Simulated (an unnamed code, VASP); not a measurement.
# What PBE and PBE0 cost for LiS

The system is a crystal of composition LiS. A run at the PBE0 level (2 atoms, 4×4×4 k mesh) finished in 74 s in VASP, with 1 MPI rank on an AMD EPYC 7R13 (Zen 3).

Cell: 2 atoms, space group Fm-3m, edges of 3.641 Å, angles of 60°, 17.07 Å³ per atom. Single point, run with VASP 6.6.1. Settings: plane waves to 650 eV with PAW (Li_sv, S); a 4×4×4 k mesh; no spin polarisation. PBE0 took 74 s with 1 MPI rank on an AMD EPYC 7R13 (Zen 3). Result: no gap, pressure −5.0 GPa.

The time of PBE0 includes a first step with PBE, which took 3.0 s.

Starting cell: 2 atoms, space group Fm-3m, edges of 3.546 Å, angles of 60°, 15.77 Å³ per atom. Relaxation of cell and atoms, run with the unnamed code. Settings: plane waves to 420 eV with PAW; a 20×20×20 k mesh; no spin polarisation; PBE. Result: relaxed volume 15.75 Å³/atom, no gap.

Each step of the PBE0 run was launched with `mpirun -np 1 vasp_std > vasp.out`.

Each time is the wall time of a single run on a shared host, where other jobs can slow it. The 4×4×4 mesh is coarse, and a denser one would cost more. The results hold for the settings shown, and need not be converged.
